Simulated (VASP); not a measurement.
# Timings for CaMn2Ge2: PBEsol and r²SCAN

The system is a crystal of composition CaMn2Ge2. A run at the r²SCAN level (5 atoms, 7×7×7 k mesh) finished in 30 min in VASP, with 1 MPI rank on an Intel Xeon.

Cell: 5 atoms, space group I4/mmm, edges of 6.188 Å, angles of 140.6°, 140.6° and 56.9°, 18.92 Å³ per atom. Single points with forces, stress and populations, computed with VASP 6.6.1. Settings: spin-polarised. Hardware for each run: 1 MPI rank on an Intel Xeon.
- PBEsol (plane waves to 500 eV with PAW (Ca_sv, Ge_d, Mn_pv); 12×12×12 mesh): 40 min; no gap, pressure −9.2 GPa, largest force 0.946 eV/Å, net moment 5.09 μB
- r²SCAN (plane waves to 520 eV with PAW (Ca_sv, Ge_d, Mn_pv); 7×7×7 mesh; also fields on a grid): 30 min; no gap, pressure 1.9 GPa, largest force 0.148 eV/Å, net moment 7.55 μB

No cost ratio is given, since the runs differ in settings. The time of r²SCAN includes a first step with PBE, which took 6.5 min.

Each step of the r²SCAN run was launched with `mpirun -np 1 vasp_std > vasp.out`.

Times are wall-clock times, each measured once on a shared host, where other jobs can slow it. Results belong to these settings; their convergence is not shown here.
